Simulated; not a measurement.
# Timings for Tb2TeO2: PBE, r²SCAN and more

The system is a crystal of composition Tb2TeO2. A run at the r²SCAN+U level (5 atoms, 7×7×7 k mesh) took 17 s, on 8 threads of an Arm Neoverse V2. Every run below took under a minute.

Cell: 5 atoms, space group I4/mmm, edges of 6.841 Å, angles of 146.6°, 146.6° and 48°, 19.32 Å³ per atom. Single points with forces, stress and populations, computed with an electronic-structure code. Settings: a 7×7×7 k mesh.
- PBE (plane waves to 420 eV with PAW; no spin polarisation): 32 s on 4 threads of an Arm Neoverse V2; no gap, pressure −2.3 GPa, largest force 1.206 eV/Å
- PBEsol+U (plane waves to 420 eV with PAW; U = 5 eV on Tb; no spin polarisation): 12 s on 4 threads of an Arm Neoverse V1; gap 0.43 eV, pressure −3.8 GPa, largest force 1.075 eV/Å
- r²SCAN+U (plane waves to 500 eV with PAW; U = 2.5 eV on Tb; spin-polarised): 17 s on 8 threads of an Arm Neoverse V2; gap 1.69 eV, pressure −1.1 GPa, net moment 12.00 μB

No ratio to PBE is drawn for r²SCAN+U, since the runs differ in hardware and settings. The forces show that the atoms are well away from equilibrium.

The r²SCAN+U run was launched with `dft run input.yaml --threads 8 --pin off --max-ram 12288MiB --backend cpu --events-out ev --progress --plain --runs-dir out`.

Times are wall-clock times, each measured once on a host shared with other jobs, which makes it rough. The program was a development build of December 2026, and later builds may differ in speed. Gaps are read on the k mesh, which can miss the band edges. Some runs may not have reached the lowest state. The results hold for the settings shown, and need not be converged.
